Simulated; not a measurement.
# What PBE and PBE0 cost for TiSe2

TiSe2 has 3 atoms, and is taken here with a charge of −1 and with spin multiplicity 2. A run at the PBE0-D4/def2-TZVPD level (162 basis functions) needed 7.5 s, on 4 threads of an Intel Xeon Platinum 8581C (Emerald Rapids), building on an earlier run. Every run below took under a minute.

Neighbour distances: Se–Se 2.35 Å, Ti–Se 2.36 Å. Single points, computed with an electronic-structure code. Settings: def2-TZVPD (162 functions); unrestricted; no search from other starts; started from an earlier run. Each one ran with 4 threads of an Intel Xeon Platinum 8581C (Emerald Rapids).
- PBE-D4: 8.0 s; energy −5651.70406 hartree
- r²SCAN-D4: 12 s; energy −5652.58742 hartree
- PBE0-D4: 7.5 s; energy −5651.87476 hartree

No ratio to PBE-D4 is drawn for r²SCAN-D4 or PBE0-D4, because of a start from an earlier run. The highest filled level lies above zero in at least one run, where the extra charge is then held only by the finite basis. ⟨S²⟩ of the unrestricted determinant reaches 1.63, against 0.75 for a pure spin state.

The PBE0-D4 run was launched with `dft run in.yaml --threads 4 --pin off --events-out ev --progress --plain --max-ram 3916MiB`.

Times are wall-clock times, each measured once on a host shared with other jobs, which makes it rough. The program was a development build of December 2026, and later builds may differ in speed. Results belong to these settings; their convergence is not shown here.
